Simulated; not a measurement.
What PBE and PBE0 cost for TaTe2

TaTe2 has 3 atoms, and is taken here with a charge of −1 and with spin multiplicity 3, which need not be its ground state. A run at the PBE0-D4/def2-TZVPD level (161 basis functions) needed 19 s, on 4 threads of an Arm Neoverse V2. Every run below took under a minute.

Neighbour distances: Ta–Te 2.68 Å, Te–Te 2.74 Å. Single points, run with an electronic-structure code. Settings: def2-TZVPD (161 functions); unrestricted; no search from other starts; core potential. Hardware for each run: 4 threads of an Arm Neoverse V2.

Method     Energy (hartree)  Wall time  Notes
PBE-D4     −593.11894        9.0 s      started from an earlier run
r²SCAN-D4  −593.33085        23 s       started from an earlier run
PBE0-D4    −593.10278        19 s

No ratio to PBE-D4 is drawn for r²SCAN-D4 or PBE0-D4, because of different settings or a start from an earlier run. The highest filled level lies above zero in at least one run, where the extra charge is then held only by the finite basis. ⟨S²⟩ of the unrestricted determinant reaches 2.79, against 2.00 for a pure spin state.

The PBE0-D4 run was launched with:
    dft run in.yaml --threads 4 --pin off --events-out ev --progress --plain --max-ram 3916MiB

Times are wall-clock times, each measured once on a shared host, where other jobs can slow it. The program was a development build of December 2026, and later builds may differ in speed. The results hold for the settings shown, and need not be converged.
